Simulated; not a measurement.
What PBE and CCSDTQ cost for AsSe

AsSe has 2 atoms, and is taken here with a charge of +1 and with spin multiplicity 1. A run at the CCSDTQ/cc-pVDZ level (54 basis functions) finished in 53 s, on 1 thread of an Arm Neoverse V1.

Neighbour distances: As–Se 2.06 Å. The geometry need not be a minimum. Single points, computed with an electronic-structure code. Each run used 1 thread of an Arm Neoverse V1.

Method         Basis                    Energy (hartree)  Correlation energy (hartree)  Wall time  Notes
PBE            cc-pVDZ (54 functions)   −4636.39977       –                             2.2 s      unrestricted
r²SCAN         cc-pVDZ (54 functions)   −4637.05938       –                             5.5 s      unrestricted
HF             cc-pVDZ (54 functions)   −4633.72014       –                             6.0 s      unrestricted
B3LYP          cc-pVDZ (54 functions)   −4637.16240       –                             3.6 s      unrestricted
PBE0           cc-pVDZ (54 functions)   −4636.52699       –                             3.6 s      unrestricted
ωB97M-V        cc-pVDZ (54 functions)   −4636.82790       –                             11 s       unrestricted
PBE-QIDH       cc-pVDZ (54 functions)   −4635.76833       –                             9.0 s      28 frozen orbitals; unrestricted
MP2            def2-SVP (64 functions)  −4633.72418       −0.52815                      2.9 s      no frozen orbitals; also forces
RPA@PBE        cc-pVDZ (54 functions)   −4634.02249       −0.34059                      3.5 s      28 frozen orbitals; unrestricted
MRCISD+Q(2,2)  cc-pVDZ (54 functions)   −4633.94781       –                             6.0 s      frozen core
CCSD(T)        cc-pVDZ (54 functions)   −4633.94813       −0.22799                      15 s       28 frozen orbitals; unrestricted
CCSDT(Q)       cc-pVDZ (54 functions)   −4633.95322       −0.24195                      4.2 s      28 frozen orbitals
CCSDTQ         cc-pVDZ (54 functions)   −4633.95304       −0.24176                      53 s       28 frozen orbitals

At the same numerical settings on the same kind of machine, CCSDTQ/cc-pVDZ took about 8.8 times as long as MRCISD+Q(2,2)/cc-pVDZ. No ratio to MRCISD+Q(2,2)/cc-pVDZ is drawn for CCSD(T)/cc-pVDZ, since the runs differ in settings. ⟨S²⟩ of the unrestricted determinant reaches 0.73, against 0.00 for a pure spin state. The T1 diagnostic reaches 0.098, so coupled cluster is less dependable here than usual.

The CCSDTQ/cc-pVDZ run was launched with:
    dft run in.yaml --threads 1 --pin off --events-out ev --progress --plain --max-ram 2393MiB

Each time is the wall time of a single run on a host shared with other jobs, which makes it rough. The times of the program are those of a development build of December 2026. Unless noted, its times include a search for a lower state from other starts. Results belong to these settings; their convergence is not shown here.
